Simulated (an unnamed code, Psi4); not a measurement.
# C2H4AlCl at 2 levels of theory: results, times and hardware

C2H4AlCl has 8 atoms, and is taken here with a charge of +1 and with spin multiplicity 2. A run at the MP2/def2-SVPD level (123 basis functions) finished in 4.5 s in Psi4, on 1 thread of an Intel Xeon Platinum 8375C (Ice Lake).

Neighbour distances include: Al–Cl 2.13 Å, Al–C 1.94 Å, C–C 1.36 Å, Al–H 1.57 Å. Single point, computed with Psi4 1.11. Settings: def2-SVPD (123 functions); unrestricted; density fitting; density fitting for correlation. MP2 (12 frozen orbitals) took 4.5 s on 1 thread of an Intel Xeon Platinum 8375C (Ice Lake). Result: energy −779.34201 hartree, correlation energy −0.44794 hartree.

⟨S²⟩ of the unrestricted determinant reaches 0.96, against 0.75 for a pure spin state.

Another geometry was used too. Neighbour distances include: Al–Cl 2.08 Å, Al–C 1.88 Å, C–C 1.31 Å, Al–H 1.47 Å. Single point, computed with the unnamed code. Settings: STO-3G (32 functions); unrestricted; HF. Result: energy −770.51389 hartree.

The MP2/def2-SVPD run was launched with `python calc.py`.

Times are wall-clock times, each measured once on a host shared with other jobs, which makes it rough. The results hold for the settings shown, and need not be converged.
